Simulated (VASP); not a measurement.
# Hf8O16: results and run times by method

The system is a supercell of composition Hf8O16 with a charge of +1 per cell. A run at the r²SCAN+U level (24 atoms, 3×3×3 k mesh) finished in 9.0 min in VASP, on one NVIDIA H100 GPU and 4 MPI ranks on an AMD EPYC 7R13 (Zen 3).

Cell: 24 atoms, edges of 7.252 Å, angles of 60°, 11.24 Å³ per atom. Single point with forces, stress and populations, computed with VASP 6.6.1. Settings: plane waves to 580 eV with PAW (Hf_pv, O); a 3×3×3 k mesh; spin-polarised; symmetry off. r²SCAN+U (U = 7.01 eV on O) took 9.0 min on one NVIDIA H100 GPU and 4 MPI ranks on an AMD EPYC 7R13 (Zen 3). Result: no gap, largest force 2.452 eV/Å, net moment 0.11 μB.

The forces show that the atoms are well away from equilibrium. The time of r²SCAN+U includes a first step with PBE, which took 4.8 min. A busy host probably lengthened the run of r²SCAN+U.

Another structure of this composition: 24 atoms, edges of 7.211 Å, angles of 60°, 11.05 Å³ per atom. Single point with forces, stress, populations and fields on a grid, run with VASP 6.6.1. Settings: plane waves to 520 eV with PAW (Hf_pv, O); a 3×3×3 k mesh; spin-polarised; symmetry off. PBE+U (U = 7.06 eV on O) took 10 min on one NVIDIA H100 GPU and 4 MPI ranks on an AMD EPYC 7R13 (Zen 3). Result: no gap, largest force 3.136 eV/Å, net moment 0.94 μB.

The forces show that the atoms are well away from equilibrium. A busy host probably lengthened the run of PBE+U.

Each step of the r²SCAN+U run was launched with `mpirun -np 4 vasp_std > vasp.out`.

Times are wall-clock times, each measured once on a shared host, where other jobs can slow it. Other jobs may have used the GPU too. The results hold for the settings shown, and need not be converged.
